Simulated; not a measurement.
HfAu2: results and run times by method

The system is a crystal of composition HfAu2. A run at the HSE06 level (3 atoms, 6×6×6 k mesh) took 72 s, on 2 threads of an Arm Neoverse V2.

Cell: 3 atoms, space group I4/mmm, edges of 5.026 Å, angles of 138.7°, 138.7° and 59.8°, 18.26 Å³ per atom. Single points with forces and stress, run with an electronic-structure code. Settings: no spin polarisation.

Method  Basis        k mesh    Gap (eV)  Pressure (GPa)  Largest force (eV/Å)  Wall time  Hardware                    Notes
PBE     PAW, 420 eV  20×20×20  none      4.5             0.010                 47 s       4 threads, Arm Neoverse N1  also fields on a grid
r²SCAN  PAW, 500 eV  6×6×6     none      0.8             0.002                 12 s       2 threads, Arm Neoverse V2  also DOS and fields on a grid
HSE06   PAW, 420 eV  6×6×6     none      1.0             0.115                 72 s       2 threads, Arm Neoverse V2  also DOS and fields on a grid
PBE0    PAW, 420 eV  6×6×6     none      1.0             0.123                 2.1 min    2 threads, Arm Neoverse V2  also DOS

No ratio to PBE is drawn for r²SCAN, HSE06 or PBE0, since the runs differ in hardware and settings.

Starting cell: 3 atoms, space group I4/mmm, edges of 5.071 Å, angles of 138.7°, 138.7° and 59.9°, 18.76 Å³ per atom. Relaxations of cell and atoms, run with an electronic-structure code. Settings: an 18×18×18 k mesh; no spin polarisation.

Method      Basis        Relaxed volume (Å³/atom)  Gap (eV)  Wall time  Hardware
PBE-D3(BJ)  PAW, 420 eV  18.14                     none      4.6 min    1 thread, Arm Neoverse V2
r²SCAN      PAW, 500 eV  18.35                     none      12 min     1 thread, Intel Xeon Platinum 8259CL (Cascade Lake)

No cost ratio is given, since the runs differ in hardware and settings.

The HSE06 run was launched with:
    dft run input.yaml --threads 2 --pin off --max-ram 5632MiB --backend cpu --events-out ev --progress --plain --runs-dir out

Each time is the wall time of a single run on a host shared with other jobs, which makes it rough. The program was a development build of December 2026, and later builds may differ in speed. Results belong to these settings; their convergence is not shown here.
